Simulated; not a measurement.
# The cost of calculations on Rb3H3

Rb3H3 has 6 atoms, and is taken here with a charge of +1 and with spin multiplicity 2. A run at the CCSD(T)/def2-TZVPP level (162 basis functions) needed 5.3 min, on 4 threads of an Arm Neoverse V1, building on an earlier run.

Neighbour distances: Rb–Rb 4.70 Å, Rb–H 2.63 Å. Single points, run with an electronic-structure code. Settings: unrestricted; core potential. Each run used 4 threads of an Arm Neoverse V1.

| Method | Basis | Energy (hartree) | Correlation energy (hartree) | Wall time | Notes |
| --- | --- | --- | --- | --- | --- |
| PBE-D4 | def2-TZVP (117 functions) | −73.82297 | – | 2.6 s | no search from other starts; started from an earlier run |
| r²SCAN-D4 | def2-TZVP (117 functions) | −73.87321 | – | 6.0 s | no search from other starts; started from an earlier run |
| PBE0-D4 | def2-TZVP (117 functions) | −73.81315 | – | 8.0 s |  |
| CCSD(T) | def2-TZVPP (162 functions) | −73.28427 | −0.38503 | 5.3 min | no frozen orbitals; no search from other starts; started from an earlier run |

No ratio to PBE-D4/def2-TZVP is drawn for r²SCAN-D4/def2-TZVP, PBE0-D4/def2-TZVP or CCSD(T)/def2-TZVPP, because of different settings or a start from an earlier run.

The CCSD(T)/def2-TZVPP run was launched with `dft run in.yaml --threads 4 --pin off --events-out ev --progress --plain --max-ram 3916MiB`.

Each time is the wall time of a single run on a shared host, where other jobs can slow it. The times of the program are those of a development build of December 2026. Unless noted, its times include a search for a lower state from other starts. Results belong to these settings; their convergence is not shown here.
